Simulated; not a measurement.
# CHSeSi2 at 2 levels of theory: results, times and hardware

CHSeSi2 (SMILES [Si+]#[Si]C=[Se]) has 5 atoms, and is taken here with a charge of +1 and with spin multiplicity 3, which need not be its ground state. A run at the r²SCAN-D4/def2-SVP level (87 basis functions) took 5.4 s, on 2 threads of an Arm Neoverse V2. Every run below took under ten seconds.

Neighbour distances: C–Se 1.81 Å, Si–Si 2.21 Å, Si–C 1.84 Å, C–H 1.09 Å. Single points, computed with an electronic-structure code. Settings: unrestricted. Hardware for each run: 2 threads of an Arm Neoverse V2.

| Method | Basis | Energy (hartree) | Wall time | Notes |
| --- | --- | --- | --- | --- |
| r²SCAN-D4 | def2-SVP (87 functions) | −3018.23473 | 5.4 s | no search from other starts |
| HF | STO-3G (42 functions) | −2982.44773 | 3.6 s |  |

No cost ratio is given, since the runs differ in settings. ⟨S²⟩ of the unrestricted determinant reaches 2.60, against 2.00 for a pure spin state.

The r²SCAN-D4/def2-SVP run was launched with `dft run input.yaml --threads 2 --pin off --max-ram 4350MiB --events-out events.jsonl --progress --plain --runs-dir runs`.

Times are wall-clock times, each measured once on a host shared with other jobs, which makes it rough. The program was a development build of December 2026, and later builds may differ in speed. Unless noted, its times include a search for a lower state from other starts. The results hold for the settings shown, and need not be converged.
